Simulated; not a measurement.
Timings for C3H11GeN: LDA, CCSD(T) and more

C3H11GeN (SMILES CC[N](C)[GeH3]) has 16 atoms, and is taken here as neutral and with spin multiplicity 1. A run at the CCSD(T)/def2-SVP level (143 basis functions) needed 35 s, on 4 threads of an Arm Neoverse V1. Every run below took under a minute.

Neighbour distances include: Ge–N 1.85 Å, C–N 1.45 Å, C–C 1.51 Å, Ge–H 1.54 to 1.55 Å. Single points, computed with an electronic-structure code. Each one ran with 4 threads of an Arm Neoverse V1.

Method      Basis                       Energy (hartree)  Correlation energy (hartree)  HOMO–LUMO gap (eV)  Dipole (D)  Wall time  Notes
LDA         def2-TZVPP (326 functions)  −2247.97297       –                             4.67                –           2.4 s
revPBE-D4   def2-TZVPP (326 functions)  −2252.56254       –                             4.96                –           4.2 s
B97M-V      def2-TZVPP (326 functions)  −2252.35410       –                             5.41                –           20 s
r²SCAN-D4   def2-TZVPP (326 functions)  −2252.62894       –                             5.51                0.55        10 s       also forces
HSE06-D4    def2-TZVPP (326 functions)  −2252.26567       –                             6.22                –           7.5 s
PBE0-D4     def2-TZVPP (326 functions)  −2252.27699       –                             7.00                –           7.5 s
r²SCAN0-D4  def2-TZVPP (326 functions)  −2252.59575       –                             7.43                –           12 s
B2PLYP      def2-TZVPP (326 functions)  −2252.21095       –                             –                   –           15 s       13 frozen orbitals
MP2         def2-TZVPP (326 functions)  −2250.88604       −1.01307                      –                   –           9.0 s      13 frozen orbitals
RPA@PBE     def2-TZVPP (326 functions)  −2251.48509       −1.68277                      –                   –           13 s       13 frozen orbitals
CCSD(T)     def2-SVP (143 functions)    −2250.34860       −0.93205                      –                   –           35 s       13 frozen orbitals

On like hardware and at like settings, B2PLYP/def2-TZVPP took about 6.0 times as long as LDA/def2-TZVPP, MP2/def2-TZVPP about 3.7 times and RPA@PBE/def2-TZVPP about 5.4 times. No ratio to LDA/def2-TZVPP is drawn for r²SCAN-D4/def2-TZVPP or CCSD(T)/def2-SVP, since the runs differ in settings.

The CCSD(T)/def2-SVP run was launched with:
    dft run in.yaml --threads 4 --pin off --events-out ev --progress --plain --max-ram 11315MiB

Each time is the wall time of a single run on a host shared with other jobs, which makes it rough. The program was a development build of December 2026, and later builds may differ in speed. Unless noted, its times include a search for a lower state from other starts. Results belong to these settings; their convergence is not shown here.
